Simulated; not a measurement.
# What HF and r²SCAN cost for C2H7N3Si2

C2H7N3Si2 (SMILES [SiH3]c1ncn([SiH3])n1) has 14 atoms, and is taken here as neutral and with spin multiplicity 1. A run at the r²SCAN-D4/def2-SVP level (141 basis functions) took 2.0 s, on 4 threads of an Arm Neoverse V1. Every run below took under ten seconds.

Neighbour distances include: Si–N 1.76 Å, Si–C 1.87 Å, N–N 1.35 Å, C–N 1.30 to 1.36 Å. Single points, run with an electronic-structure code. Each one ran with 4 threads of an Arm Neoverse V1.

| Method | Basis | Energy (hartree) | Wall time | Notes |
| --- | --- | --- | --- | --- |
| r²SCAN-D4 | def2-SVP (141 functions) | −823.10219 | 2.0 s | no search from other starts |
| HF | STO-3G (50 functions) | −811.33848 | 0.18 s |  |

No cost ratio is given, since the runs differ in settings.

The r²SCAN-D4/def2-SVP run was launched with `dft run input.yaml --threads 4 --pin off --max-ram 7830MiB --events-out events.jsonl --progress --plain --runs-dir runs`.

Each time is the wall time of a single run on a host shared with other jobs, which makes it rough. The program was a development build of December 2026, and later builds may differ in speed. Unless noted, its times include a search for a lower state from other starts. The results hold for the settings shown, and need not be converged.
